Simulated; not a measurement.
What PBE and PBE0 cost for BaBr2

The system is a crystal of composition BaBr2. A run at the PBE0 level (12 atoms, 4×4×2 k mesh) needed 3.1 min, on 4 threads of an Intel Xeon 6975P-C (Granite Rapids). Every run below took under ten minutes.

Starting cell: 12 atoms, space group Pnma, edges of 8.338, 5.014 and 10.043 Å, angles of 90°, 34.99 Å³ per atom. Relaxations of cell and atoms, computed with an electronic-structure code. Settings: no spin polarisation.

Method      Basis        k mesh  Relaxed volume (Å³/atom)  Gap (eV)  Wall time  Hardware                                                 Notes
PBE-D3(BJ)  PAW, 420 eV  4×6×4   33.65                     4.29      5.4 min    1 thread, Arm Neoverse V1
PBEsol      PAW, 420 eV  4×4×2   32.75                     4.12      27 s       8 threads, Arm Neoverse V2                               also fields on a grid
r²SCAN      PAW, 500 eV  4×6×4   34.60                     4.81      3.5 min    4 threads, Intel Xeon at 2.5 GHz (Skylake/Cascade Lake)

No ratio to PBE-D3(BJ) is drawn for r²SCAN, since the runs differ in hardware and settings.

Another cell: 12 atoms, space group Pnma, edges of 8.330, 4.984 and 9.988 Å, angles of 90°, 34.56 Å³ per atom. Single point with forces, stress, DOS, Bader charges, populations and fields on a grid, computed with an electronic-structure code. Settings: plane waves to 420 eV with PAW (an earlier set); a 4×4×2 k mesh; no spin polarisation. PBE0 took 3.1 min on 4 threads of an Intel Xeon 6975P-C (Granite Rapids). Result: gap 6.13 eV, pressure 0.0 GPa, largest force 0.035 eV/Å.

The PBE0 run was launched with:
    dft run input.yaml --threads 4 --pin off --max-ram 10240MiB --backend cpu --events-out ev --progress --plain --runs-dir out

Each time is the wall time of a single run on a shared host, where other jobs can slow it. The program was a development build of December 2026, and later builds may differ in speed. Gaps are read on the k mesh, which can miss the band edges. Results belong to these settings; their convergence is not shown here.
